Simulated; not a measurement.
# How long does CCSD(T) take for C2H10Ge?

C2H10Ge has 13 atoms, and is taken here as neutral and with spin multiplicity 1. A run at the CCSD(T)/def2-TZVPP level (250 basis functions) took 95 s, on 8 threads of an Arm Neoverse V1. Every run below took under five minutes.

Neighbour distances: Ge–C 1.95 to 2.30 Å, Ge–H 1.54 to 1.74 Å, C–H 1.09 to 1.10 Å. No bond of normal length joins C2H9Ge and H, which come within 1.15 Å. The geometry comes from a search for a transition state. Single points, run with an electronic-structure code. Each one ran with 8 threads of an Arm Neoverse V1.

| Method | Basis | Energy (hartree) | Correlation energy (hartree) | HOMO–LUMO gap (eV) | Wall time | Notes |
| --- | --- | --- | --- | --- | --- | --- |
| BLYP-D4 | def2-TZVPP (250 functions) | −2159.12584 | – | – | 1.1 s |  |
| PBE-D4 | def2-TZVPP (250 functions) | −2158.68544 | – | – | 1.1 s |  |
| B97M-V | def2-TZVPP (250 functions) | −2158.73987 | – | – | 4.8 s |  |
| r²SCAN-D4 | def2-TZVPP (250 functions) | −2159.05940 | – | – | 2.5 s |  |
| HF | STO-3G (38 functions) | −2132.12353 | – | – | 0.10 s |  |
| B3LYP-D4 | def2-TZVPP (250 functions) | −2159.19187 | – | – | 1.4 s |  |
| PBE0-D4 | def2-TZVPP (250 functions) | −2158.75703 | – | 5.68 | 1.6 s |  |
| ωB97M-V | def2-TZVPP (250 functions) | −2158.92115 | – | – | 4.6 s |  |
| B2PLYP | def2-TZVPP (250 functions) | −2158.65664 | – | – | 2.9 s | 11 frozen orbitals |
| MP2 | def2-QZVPP (503 functions) | −2157.79864 | −0.96929 | – | 21 s | 11 frozen orbitals |
| RPA@PBE | def2-TZVPP (250 functions) | −2157.89839 | −1.16902 | – | 2.9 s | 11 frozen orbitals |
| CCSD(T) | def2-TZVPP (250 functions) | −2157.53634 | −0.75362 | – | 95 s | 11 frozen orbitals |

With matching settings and hardware, B2PLYP/def2-TZVPP took about 2.5 times as long as PBE-D4/def2-TZVPP, RPA@PBE/def2-TZVPP about 2.5 times and CCSD(T)/def2-TZVPP about 83 times. No ratio to PBE-D4/def2-TZVPP is drawn for MP2/def2-QZVPP, since the runs differ in settings.

The CCSD(T)/def2-TZVPP run was launched with `dft run in.yaml --threads 8 --pin off --events-out ev --progress --plain --max-ram 19148MiB`.

Each time is the wall time of a single run on a host shared with other jobs, which makes it rough. The times of the program are those of a development build of December 2026. Unless noted, its times include a search for a lower state from other starts. The results hold for the settings shown, and need not be converged.
